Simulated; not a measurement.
Timings for CH6AlSi: PBE, CCSD(T) and more

CH6AlSi has 9 atoms, and is taken here with a charge of +1 and with spin multiplicity 1. A run at the CCSD(T)/def2-TZVPP level (199 basis functions) finished in 36 s, on 2 threads of an Arm Neoverse V2.

Neighbour distances include: Si–C 1.76 Å, Al–C 2.19 Å, Si–H 1.47 Å, C–H 1.10 Å. No bond of normal length joins CH4AlSi and H2, which come within 2.16 Å. Single points, computed with an electronic-structure code. Settings: def2-TZVPP (199 functions). Each run used 2 threads of an Arm Neoverse V2.

Method     Energy (hartree)  Correlation energy (hartree)  HOMO–LUMO gap (eV)  Wall time  Notes
PBE-D4     −572.99039        –                             –                   2.4 s
r²SCAN-D4  −573.24576        –                             –                   5.5 s
B3LYP-D4   −573.39833        –                             –                   2.7 s
PBE0-D4    −573.04565        –                             4.25                3.3 s
ωB97M-V    −573.26361        –                             –                   10 s
CCSD(T)    −572.35586        −0.42689                      –                   36 s       11 frozen orbitals

With matching settings and hardware, r²SCAN-D4 took about 2.3 times as long as PBE-D4, ωB97M-V about 4.2 times and CCSD(T) about 15 times.

The CCSD(T) run was launched with:
    dft run in.yaml --threads 2 --pin off --events-out ev --progress --plain --max-ram 4352MiB

Each time is the wall time of a single run on a shared host, where other jobs can slow it. The times of the program are those of a development build of December 2026. Unless noted, its times include a search for a lower state from other starts. The results hold for the settings shown, and need not be converged.
